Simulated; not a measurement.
Timings for Sr5O6: PBE, MP2 and more

Sr5O6 has 11 atoms, and is taken here as neutral and with spin multiplicity 1. A run at the MP2/def2-TZVP level (351 basis functions) took 23 s, on 4 threads of an Arm Neoverse V1, building on an earlier run.

Neighbour distances: Sr–Sr 3.37 to 4.42 Å, Sr–O 2.11 to 2.66 Å, O–O 1.50 Å. Single points, run with an electronic-structure code. Settings: def2-TZVP (351 functions); no search from other starts; core potential; started from an earlier run. Hardware for each run: 4 threads of an Arm Neoverse V1.

Method     Energy (hartree)  Correlation energy (hartree)  HOMO–LUMO gap (eV)  Wall time  Notes
PBE-D4     −605.13847        –                             1.24                9.0 s
revPBE-D4  −605.57489        –                             1.18                10 s
r²SCAN-D4  −605.44383        –                             1.74                18 s
PBE0-D4    −605.04412        –                             3.05                23 s
MP2        −603.87561        −2.40262                      –                   23 s       6 frozen orbitals

No ratio to PBE-D4 is drawn for r²SCAN-D4, PBE0-D4 or MP2, because of a start from an earlier run.

The MP2 run was launched with:
    dft run in.yaml --threads 4 --pin off --events-out ev --progress --plain --max-ram 6963MiB

Each time is the wall time of a single run on a shared host, where other jobs can slow it. The program was a development build of December 2026, and later builds may differ in speed. Results belong to these settings; their convergence is not shown here.
